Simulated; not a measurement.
# The cost of calculations on AlBH5O2

AlBH5O2 has 9 atoms, and is taken here with a charge of +1 and with spin multiplicity 1. A run at the CCSD(T)/def2-TZVPP level (205 basis functions) needed 68 s, on 2 threads of an Arm Neoverse V2. Every run below took under five minutes.

Neighbour distances include: Al–O 1.64 Å, B–O 1.35 to 1.38 Å, Al–H 1.54 Å, O–H 0.96 Å. No bond of normal length joins AlBH3O2, H and H, which come within 0.78 Å. Single points, computed with an electronic-structure code. Settings: def2-TZVPP (205 functions). Each run used 2 threads of an Arm Neoverse V2.

| Method | Energy (hartree) | Correlation energy (hartree) | HOMO–LUMO gap (eV) | Wall time | Notes |
| --- | --- | --- | --- | --- | --- |
| PBE-D4 | −420.30555 | – | – | 2.3 s |  |
| r²SCAN-D4 | −420.53210 | – | – | 4.7 s |  |
| B3LYP-D4 | −420.69293 | – | – | 3.0 s |  |
| PBE0-D4 | −420.33615 | – | 7.27 | 2.7 s |  |
| ωB97M-V | −420.57069 | – | – | 10 s |  |
| CCSD(T) | −419.89186 | −0.70298 | – | 68 s | 8 frozen orbitals |

On like hardware and at like settings, r²SCAN-D4 took about 2.0 times as long as PBE-D4, ωB97M-V about 4.3 times and CCSD(T) about 29 times.

The CCSD(T) run was launched with `dft run in.yaml --threads 2 --pin off --events-out ev --progress --plain --max-ram 4352MiB`.

Times are wall-clock times, each measured once on a host shared with other jobs, which makes it rough. The times of the program are those of a development build of December 2026. Unless noted, its times include a search for a lower state from other starts. Results belong to these settings; their convergence is not shown here.
